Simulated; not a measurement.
# What BLYP and B3LYP cost for TaH3O2ClF3

TaH3O2ClF3 has 10 atoms, and is taken here as neutral and with spin multiplicity 1. A geometry optimisation at the B3LYP-D4/def2-SVP level (135 basis functions) finished in 1.7 min, on 4 threads of an Arm Neoverse V1. Every run below took under five minutes.

Neighbour distances at the start: Ta–Cl 2.44 Å, Ta–F 1.86 to 1.89 Å, Ta–O 1.88 Å, O–H 0.97 to 0.99 Å. No bond of normal length joins TaHOClF3 and H2O, which come within 2.57 Å. Geometry optimisation, computed with an electronic-structure code. Settings: def2-SVP (135 functions); core potential. B3LYP-D4 took 1.7 min on 4 threads of an Arm Neoverse V1. Result: energy −968.90522 hartree, dipole 5.07 D.

Neighbour distances at the start: Ta–Cl 2.45 Å, Ta–F 1.87 to 1.91 Å, Ta–O 1.90 Å, O–H 0.97 to 0.99 Å. No bond of normal length joins TaHOClF3 and H2O, which come within 2.57 Å. Geometry optimisation, run with an electronic-structure code. Settings: def2-SVP (135 functions); core potential. BLYP took 33 s on 4 threads of an Arm Neoverse V1. Result: energy −968.79588 hartree, dipole 6.04 D.

The B3LYP-D4 run was launched with `dft run input.yaml --threads 4 --pin off --max-ram 5120MiB --backend cpu --events-out ev --progress --plain --runs-dir out`.

Times are wall-clock times, each measured once on a host shared with other jobs, which makes it rough. The program was a development build of December 2026, and later builds may differ in speed. Unless noted, its times include a search for a lower state from other starts. Results belong to these settings; their convergence is not shown here.
